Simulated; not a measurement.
The cost of calculations on C3H5Be

C3H5Be has 9 atoms, and is taken here as neutral and with spin multiplicity 2. A run at the CCSD(T)/def2-SVP level (76 basis functions) took 14 s, on 1 thread of an Intel Xeon Platinum 8375C (Ice Lake).

Neighbour distances: C–C 1.42 Å, Be–C 1.83 to 1.85 Å, C–H 1.09 to 1.10 Å. Single points, computed with an electronic-structure code. Settings: unrestricted. Hardware for each run: 1 thread of an Intel Xeon Platinum 8375C (Ice Lake).

Method   Basis                       Energy (hartree)  Correlation energy (hartree)  Wall time  Notes
MP2      def2-TZVPP (182 functions)  −131.67572        −0.56121                      6.6 s      3 frozen orbitals
CCSD(T)  def2-SVP (76 functions)     −131.45192        −0.48946                      14 s       3 frozen orbitals

No cost ratio is given, since the runs differ in settings.

Another geometry was used too. Neighbour distances: C–C 1.40 Å, Be–C 1.85 to 1.87 Å, C–H 1.08 Å. Single point, computed with an electronic-structure code. Settings: def2-SVP (76 functions); unrestricted; no search from other starts. r²SCAN-D4 took 3.6 s on 1 thread of an Intel Xeon Platinum 8375C (Ice Lake). Result: energy −131.79868 hartree.

The CCSD(T)/def2-SVP run was launched with:
    dft run input.yaml --threads 1 --pin off --max-ram 2610MiB --events-out events.jsonl --progress --plain --runs-dir runs

Each time is the wall time of a single run on a shared host, where other jobs can slow it. The program was a development build of December 2026, and later builds may differ in speed. Unless noted, its times include a search for a lower state from other starts. The results hold for the settings shown, and need not be converged.
